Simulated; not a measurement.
# Timings for C2H4FNaSn: HF and r²SCAN

C2H4FNaSn has 9 atoms, and is taken here as neutral and with spin multiplicity 1. A run at the r²SCAN-D4/def2-SVP level (103 basis functions) finished in 1.9 s, on 2 threads of an Arm Neoverse V2. Every run below took under ten seconds.

Neighbour distances include: Na–Sn 2.98 Å, Sn–F 2.20 Å, Na–F 1.99 Å, Na–C 2.57 Å. Single points, run with an electronic-structure code. Each run used 2 threads of an Arm Neoverse V2.

| Method | Basis | Energy (hartree) | Wall time | Notes |
| --- | --- | --- | --- | --- |
| r²SCAN-D4 | def2-SVP (103 functions) | −554.74936 | 1.9 s | no search from other starts; core potential |
| HF | STO-3G (55 functions) | −6298.11805 | 0.40 s |  |

No cost ratio is given, since the runs differ in settings.

The r²SCAN-D4/def2-SVP run was launched with `dft run input.yaml --threads 2 --pin off --max-ram 4350MiB --events-out events.jsonl --progress --plain --runs-dir runs`.

Times are wall-clock times, each measured once on a shared host, where other jobs can slow it. The program was a development build of December 2026, and later builds may differ in speed. Unless noted, its times include a search for a lower state from other starts. Results belong to these settings; their convergence is not shown here.
